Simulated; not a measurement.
# Timings for B8H3: PBE, PBE0 and more

B8H3 has 11 atoms, and is taken here with a charge of −1 and with spin multiplicity 3, which need not be its ground state. A run at the PBE0-D4/def2-TZVPD level (323 basis functions) finished in 18 s, on 4 threads of an Arm Neoverse V1. Every run below took under a minute.

Neighbour distances: B–B 1.56 to 1.74 Å, B–H 1.19 to 1.20 Å. Single points, computed with an electronic-structure code. Settings: def2-TZVPD (323 functions); unrestricted; no search from other starts. Hardware for each run: 4 threads of an Arm Neoverse V1.

| Method | Energy (hartree) | Wall time | Notes |
| --- | --- | --- | --- |
| PBE-D4 | −200.27034 | 9.0 s | started from an earlier run |
| PBE0-D4 | −200.29991 | 18 s |  |
| r²SCANh-D4 | −200.44719 | 22 s | started from an earlier run |

No ratio to PBE-D4 is drawn for PBE0-D4 or r²SCANh-D4, because of different settings or a start from an earlier run. The highest filled level lies above zero in at least one run, where the extra charge is then held only by the finite basis.

The PBE0-D4 run was launched with `dft run in.yaml --threads 4 --pin off --events-out ev --progress --plain --max-ram 4787MiB`.

Each time is the wall time of a single run on a shared host, where other jobs can slow it. The times of the program are those of a development build of December 2026. Results belong to these settings; their convergence is not shown here.
